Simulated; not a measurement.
What HF and r²SCAN cost for Si2NH7S

Si2NH7S (SMILES [SiH3]NS[SiH3]) has 11 atoms, and is taken here as neutral and with spin multiplicity 1. A run at the r²SCAN-D4/def2-SVP level (103 basis functions) took 2.1 s, on 2 threads of an Intel Xeon Platinum 8488C (Sapphire Rapids). Every run below took under ten seconds.

Neighbour distances include: Si–S 2.15 Å, N–S 1.73 Å, Si–N 1.73 Å, Si–H 1.45 to 1.46 Å. Single points, computed with an electronic-structure code. Each one ran with 2 threads of an Intel Xeon Platinum 8488C (Sapphire Rapids).

Method     Basis                     Energy (hartree)  HOMO–LUMO gap (eV)  Wall time  Notes
r²SCAN-D4  def2-SVP (103 functions)  −1035.67301       4.72                2.1 s      no search from other starts
HF         STO-3G (39 functions)     −1022.21105       –                   0.20 s

No cost ratio is given, since the runs differ in settings.

The r²SCAN-D4/def2-SVP run was launched with:
    dft run input.yaml --threads 2 --pin off --max-ram 4350MiB --events-out events.jsonl --progress --plain --runs-dir runs

Times are wall-clock times, each measured once on a shared host, where other jobs can slow it. The times of the program are those of a development build of December 2026. Unless noted, its times include a search for a lower state from other starts. Results belong to these settings; their convergence is not shown here.
